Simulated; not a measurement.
# Timings for HoIr2Si2: PBE, r²SCAN and more

The system is a crystal of composition HoIr2Si2. A run at the r²SCAN level (5 atoms, 9×9×9 k mesh) needed 14 min, on 2 threads of an AMD EPYC 9R14 (Zen 4).

Cell: 5 atoms, space group I4/mmm, edges of 5.633 Å, angles of 137.9°, 137.9° and 61°, 15.86 Å³ per atom. Single points with forces and stress, run with an electronic-structure code. Settings: a 9×9×9 k mesh.
- PBE (plane waves to 420 eV with PAW; no spin polarisation): 10 s on 2 threads of an Arm Neoverse V1; no gap, pressure 10.6 GPa, largest force 1.062 eV/Å
- PBEsol (plane waves to 420 eV with PAW; no spin polarisation): 19 s on 1 thread of an Intel Xeon at 2.3 GHz; no gap, pressure 4.5 GPa, largest force 0.866 eV/Å
- r²SCAN (plane waves to 500 eV with PAW; spin-polarised; also bands on a path and band characters): 14 min on 2 threads of an AMD EPYC 9R14 (Zen 4); no gap, pressure 7.5 GPa, net moment 3.81 μB

No ratio to PBE is drawn for r²SCAN, since the runs differ in hardware and settings. The forces show that the atoms are well away from equilibrium.

The r²SCAN run was launched with `dft run input.yaml --threads 2 --pin off --max-ram 5632MiB --backend cpu --events-out ev --progress --plain --runs-dir out`.

Times are wall-clock times, each measured once on a host shared with other jobs, which makes it rough. The program was a development build of December 2026, and later builds may differ in speed. With spin, its times can include a search for a lower state. Some runs may not have reached the lowest state. The results hold for the settings shown, and need not be converged.
